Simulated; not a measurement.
# Hf3Si at 2 levels of theory: results, times and hardware

The system is a crystal of composition Hf3Si. A run at the r²SCAN level (8 atoms, 6×6×8 k mesh) needed 68 s, on 1 thread of an Intel Xeon at 2.7 GHz.

Starting cell: 8 atoms, space group P6_3/mmc, edges of 6.506, 6.506 and 5.029 Å, angles of 90°, 90° and 120°, 23.04 Å³ per atom. Relaxation of cell and atoms, computed with an electronic-structure code. Settings: plane waves to 420 eV with PAW; a 3×3×3 k mesh; no spin polarisation. PBE took 35 s on 1 thread of an Intel Xeon Platinum 8259CL (Cascade Lake). Result: relaxed volume 19.56 Å³/atom, no gap.

Another cell: 8 atoms, space group P6_3/mmc, edges of 6.297, 6.297 and 5.117 Å, angles of 90°, 90° and 120°, 21.97 Å³ per atom. Single point with forces and stress, run with an electronic-structure code. Settings: plane waves to 500 eV with PAW; a 6×6×8 k mesh; no spin polarisation. r²SCAN took 68 s on 1 thread of an Intel Xeon at 2.7 GHz. Result: no gap, pressure −13.5 GPa, largest force 0.284 eV/Å.

The r²SCAN run was launched with `dft run input.yaml --threads 1 --pin off --max-ram 2560MiB --backend cpu --events-out ev --progress --plain --runs-dir out`.

Each time is the wall time of a single run on a host shared with other jobs, which makes it rough. The times of the program are those of a development build of December 2026. Results belong to these settings; their convergence is not shown here.
